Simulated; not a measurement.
# How long does PBE0 take for HfH2OCl3F?

HfH2OCl3F has 8 atoms, and is taken here as neutral and with spin multiplicity 1. A geometry optimisation at the PBE0-D4/def2-SVP level (124 basis functions) took 29 s, on 4 threads of an Arm Neoverse V1. Every run below took under a minute.

Neighbour distances at the start: Hf–Cl 2.34 to 2.48 Å, Hf–O 1.88 Å, F–H 0.92 Å, O–H 0.96 Å. No bond of normal length joins HfHOCl3 and HF, which come within 2.57 Å. Geometry optimisation, computed with an electronic-structure code. Settings: def2-SVP (124 functions); core potential. PBE0-D4 took 29 s on 4 threads of an Arm Neoverse V1. Result: energy −1604.01445 hartree, dipole 1.81 D.

Neighbour distances at the start: Hf–Cl 2.31 to 2.32 Å, Hf–O 2.01 Å, F–H 0.94 Å, O–H 0.98 Å. No bond of normal length joins HfHOCl3 and HF, which come within 2.20 Å. Geometry optimisation, computed with an electronic-structure code. Settings: def2-SVP (124 functions); core potential. LDA took 24 s on 4 threads of an Intel Xeon 6975P-C (Granite Rapids). Result: energy −1598.92058 hartree, dipole 4.90 D.

The PBE0-D4 run was launched with `dft run input.yaml --threads 4 --pin off --max-ram 5120MiB --backend cpu --events-out ev --progress --plain --runs-dir out`.

Times are wall-clock times, each measured once on a host shared with other jobs, which makes it rough. The times of the program are those of a development build of December 2026. Unless noted, its times include a search for a lower state from other starts. Results belong to these settings; their convergence is not shown here.
